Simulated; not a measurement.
# What BLYP and CCSD(T) cost for CH5AlBNO

CH5AlBNO has 10 atoms, and is taken here as neutral and with spin multiplicity 1. A run at the CCSD(T)/def2-TZVPP level (236 basis functions) needed 8.3 min, on 2 threads of an Arm Neoverse V1. Every run below took under ten minutes.

Neighbour distances include: Al–O 1.74 Å, Al–N 1.76 Å, Al–B 2.52 Å, B–O 1.35 Å. Single points, computed with an electronic-structure code. Each run used 2 threads of an Arm Neoverse V1.

| Method | Basis | Energy (hartree) | Correlation energy (hartree) | HOMO–LUMO gap (eV) | Dipole (D) | Wall time | Notes |
| --- | --- | --- | --- | --- | --- | --- | --- |
| BLYP-D4 | def2-TZVPP (236 functions) | −438.53000 | – | 4.41 | – | 3.9 s |  |
| revPBE-D4 | def2-TZVPP (236 functions) | −438.47494 | – | 4.47 | – | 3.4 s |  |
| B97M-V | def2-TZVPP (236 functions) | −438.49857 | – | 4.91 | – | 14 s |  |
| r²SCAN-D4 | def2-TZVPP (236 functions) | −438.44007 | – | 5.05 | 2.12 | 8.0 s | also forces |
| CAM-B3LYP-D4 | def2-TZVPP (236 functions) | −438.50229 | – | 8.79 | – | 5.5 s |  |
| HSE06-D4 | def2-TZVPP (236 functions) | −438.21798 | – | 5.73 | – | 5.0 s |  |
| PBE0-D4 | def2-TZVPP (236 functions) | −438.23487 | – | 6.50 | – | 4.7 s |  |
| PBE-QIDH | def2-TZVPP (236 functions) | −438.11554 | – | – | – | 8.5 s | 9 frozen orbitals |
| MP2 | def2-QZVPP (448 functions) | −437.75904 | −0.83737 | – | – | 32 s | 9 frozen orbitals |
| RPA@PBE | def2-TZVPP (236 functions) | −438.12095 | −1.27298 | – | – | 9.5 s | 9 frozen orbitals |
| CCSD(T) | def2-TZVPP (236 functions) | −437.74818 | −0.84346 | – | – | 8.3 min | 9 frozen orbitals |

At the same numerical settings on the same kind of machine, PBE-QIDH/def2-TZVPP took about 2.2 times as long as BLYP-D4/def2-TZVPP, RPA@PBE/def2-TZVPP about 2.4 times and CCSD(T)/def2-TZVPP about 130 times. No ratio to BLYP-D4/def2-TZVPP is drawn for r²SCAN-D4/def2-TZVPP or MP2/def2-QZVPP, since the runs differ in settings.

The CCSD(T)/def2-TZVPP run was launched with `dft run in.yaml --threads 2 --pin off --events-out ev --progress --plain --max-ram 4352MiB`.

Each time is the wall time of a single run on a shared host, where other jobs can slow it. The program was a development build of December 2026, and later builds may differ in speed. Unless noted, its times include a search for a lower state from other starts. The results hold for the settings shown, and need not be converged.
